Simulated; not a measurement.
How long does r²SCAN take for C4H6F8O3Ru?

C4H6F8O3Ru has 22 atoms, and is taken here as neutral and with spin multiplicity 3, which need not be its ground state. A run at the r²SCAN-D4/def2-SVP level (271 basis functions) finished in 5.1 s, on 8 threads of an Intel Xeon 6975P-C (Granite Rapids). Every run below took under a minute.

Neighbour distances include: Ru–F 1.96 Å, Ru–O 2.17 to 2.21 Å, Ru–C 2.01 to 2.72 Å, C–F 1.33 to 1.41 Å. Single points, computed with an electronic-structure code. Settings: unrestricted. Each one ran with 8 threads of an Intel Xeon 6975P-C (Granite Rapids).

Method     Basis                     Energy (hartree)  Wall time  Notes
r²SCAN-D4  def2-SVP (271 functions)  −1274.01251       5.1 s      no search from other starts; core potential
HF         STO-3G (108 functions)    −5556.70542       21 s

No ratio is drawn from the two times, since the runs differ in settings. ⟨S²⟩ of the unrestricted determinant reaches 2.21, against 2.00 for a pure spin state.

The r²SCAN-D4/def2-SVP run was launched with:
    dft run input.yaml --threads 8 --pin off --max-ram 13920MiB --events-out events.jsonl --progress --plain --runs-dir runs

Each time is the wall time of a single run on a shared host, where other jobs can slow it. The times of the program are those of a development build of December 2026. Unless noted, its times include a search for a lower state from other starts. Results belong to these settings; their convergence is not shown here.
